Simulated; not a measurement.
Timings for CH4LiNaSi: HF and r²SCAN

CH4LiNaSi has 8 atoms, and is taken here as neutral and with spin multiplicity 1. A run at the r²SCAN-D4/def2-SVP level (76 basis functions) finished in 3.0 s, on 1 thread of an Arm Neoverse V2. Every run below took under ten seconds.

Neighbour distances include: Na–Si 2.73 Å, Si–C 1.79 Å, Na–C 2.61 Å, Li–Si 2.65 Å. Single points, run with an electronic-structure code. Hardware for each run: 1 thread of an Arm Neoverse V2.

Method     Basis                    Energy (hartree)  Wall time  Notes
r²SCAN-D4  def2-SVP (76 functions)  −499.45610        3.0 s      no search from other starts
HF         STO-3G (32 functions)    −492.44626        0.14 s

No cost ratio is given, since the runs differ in settings.

The r²SCAN-D4/def2-SVP run was launched with:
    dft run input.yaml --threads 1 --pin off --max-ram 2610MiB --events-out events.jsonl --progress --plain --runs-dir runs

Each time is the wall time of a single run on a host shared with other jobs, which makes it rough. The program was a development build of December 2026, and later builds may differ in speed. Unless noted, its times include a search for a lower state from other starts. Results belong to these settings; their convergence is not shown here.
